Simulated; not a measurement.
# CH7AlBFGe at 11 levels of theory: results, times and hardware

CH7AlBFGe (SMILES C[B]([GeH3])[AlH][F]) has 12 atoms, and is taken here as neutral and with spin multiplicity 1. A run at the CCSD(T)/def2-TZVPP level (281 basis functions) finished in 6.9 min, on 4 threads of an Arm Neoverse V1. Every run below took under ten minutes.

Neighbour distances include: B–Ge 2.07 Å, Al–F 1.66 Å, Al–B 2.13 Å, B–C 1.56 Å. Single points, run with an electronic-structure code. Each run used 4 threads of an Arm Neoverse V1.

| Method | Basis | Energy (hartree) | Correlation energy (hartree) | HOMO–LUMO gap (eV) | Dipole (D) | Wall time | Notes |
| --- | --- | --- | --- | --- | --- | --- | --- |
| LDA | def2-TZVPP (281 functions) | −2481.00091 | – | 2.48 | – | 2.4 s |  |
| revPBE-D4 | def2-TZVPP (281 functions) | −2486.30657 | – | 2.66 | – | 3.4 s |  |
| B97M-V | def2-TZVPP (281 functions) | −2486.09148 | – | 3.06 | – | 15 s |  |
| r²SCAN-D4 | def2-TZVPP (281 functions) | −2486.43366 | – | 3.08 | 2.42 | 9.0 s | also forces |
| HSE06-D4 | def2-TZVPP (281 functions) | −2485.98321 | – | 3.85 | – | 6.5 s |  |
| LC-ωPBE | def2-TZVPP (281 functions) | −2486.09920 | – | 9.48 | – | 4.4 s |  |
| PBE0-D4 | def2-TZVPP (281 functions) | −2485.99841 | – | 4.63 | – | 6.0 s |  |
| B2PLYP | def2-TZVPP (281 functions) | −2485.94636 | – | – | – | 10 s | 17 frozen orbitals |
| MP2 | def2-QZVPP (540 functions) | −2484.70105 | −1.17651 | – | – | 63 s | 17 frozen orbitals |
| RPA@PBE | def2-TZVPP (281 functions) | −2484.83646 | −1.44446 | – | – | 10 s | 17 frozen orbitals |
| CCSD(T) | def2-TZVPP (281 functions) | −2484.41007 | −0.94270 | – | – | 6.9 min | 17 frozen orbitals |

At the same numerical settings on the same kind of machine, B2PLYP/def2-TZVPP took about 2.9 times as long as revPBE-D4/def2-TZVPP, RPA@PBE/def2-TZVPP about 2.9 times and CCSD(T)/def2-TZVPP about 120 times. No ratio to revPBE-D4/def2-TZVPP is drawn for r²SCAN-D4/def2-TZVPP or MP2/def2-QZVPP, since the runs differ in settings.

The CCSD(T)/def2-TZVPP run was launched with `dft run in.yaml --threads 4 --pin off --events-out ev --progress --plain --max-ram 10444MiB`.

Times are wall-clock times, each measured once on a host shared with other jobs, which makes it rough. The program was a development build of December 2026, and later builds may differ in speed. Unless noted, its times include a search for a lower state from other starts. Results belong to these settings; their convergence is not shown here.
